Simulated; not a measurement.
# AlSiPH6O: results and run times by method

AlSiPH6O has 10 atoms, and is taken here as neutral and with spin multiplicity 1. A run at the CCSD(T)/def2-TZVPP level (241 basis functions) finished in 8.5 min, on 2 threads of an Arm Neoverse V1.

Neighbour distances include: Si–P 2.26 Å, Al–P 2.48 Å, P–O 1.63 Å, Al–O 1.77 Å. Single points, run with an electronic-structure code. Hardware for each run: 2 threads of an Arm Neoverse V1.

| Method | Basis | Energy (hartree) | Correlation energy (hartree) | HOMO–LUMO gap (eV) | Dipole (D) | Wall time | Notes |
| --- | --- | --- | --- | --- | --- | --- | --- |
| LDA | def2-TZVPP (241 functions) | −948.13987 | – | 3.81 | – | 2.1 s |  |
| revPBE-D4 | def2-TZVPP (241 functions) | −952.01825 | – | 3.95 | – | 3.3 s |  |
| B97M-V | def2-TZVPP (241 functions) | −951.96540 | – | 4.44 | – | 18 s |  |
| r²SCAN-D4 | def2-TZVPP (241 functions) | −952.08561 | – | 4.37 | 1.37 | 8.5 s | also forces |
| HSE06-D4 | def2-TZVPP (241 functions) | −951.73164 | – | 5.11 | – | 6.0 s |  |
| PBE0-D4 | def2-TZVPP (241 functions) | −951.75560 | – | 5.87 | – | 5.5 s |  |
| r²SCAN0-D4 | def2-TZVPP (241 functions) | −952.06055 | – | 6.17 | – | 9.5 s |  |
| PBE-QIDH | def2-TZVPP (241 functions) | −951.47942 | – | – | – | 9.5 s | 16 frozen orbitals |
| MP2 | def2-QZVPP (447 functions) | −950.72654 | −0.64824 | – | – | 30 s | 16 frozen orbitals |
| RPA@PBE | def2-TZVPP (241 functions) | −951.05640 | −1.07505 | – | – | 8.0 s | 16 frozen orbitals |
| CCSD(T) | def2-TZVPP (241 functions) | −950.72585 | −0.67827 | – | – | 8.5 min | 16 frozen orbitals |

On like hardware and at like settings, PBE-QIDH/def2-TZVPP took about 4.5 times as long as LDA/def2-TZVPP, RPA@PBE/def2-TZVPP about 3.8 times and CCSD(T)/def2-TZVPP about 240 times. No ratio to LDA/def2-TZVPP is drawn for r²SCAN-D4/def2-TZVPP or MP2/def2-QZVPP, since the runs differ in settings.

The CCSD(T)/def2-TZVPP run was launched with `dft run in.yaml --threads 2 --pin off --events-out ev --progress --plain --max-ram 4352MiB`.

Each time is the wall time of a single run on a host shared with other jobs, which makes it rough. The program was a development build of December 2026, and later builds may differ in speed. Unless noted, its times include a search for a lower state from other starts. Results belong to these settings; their convergence is not shown here.
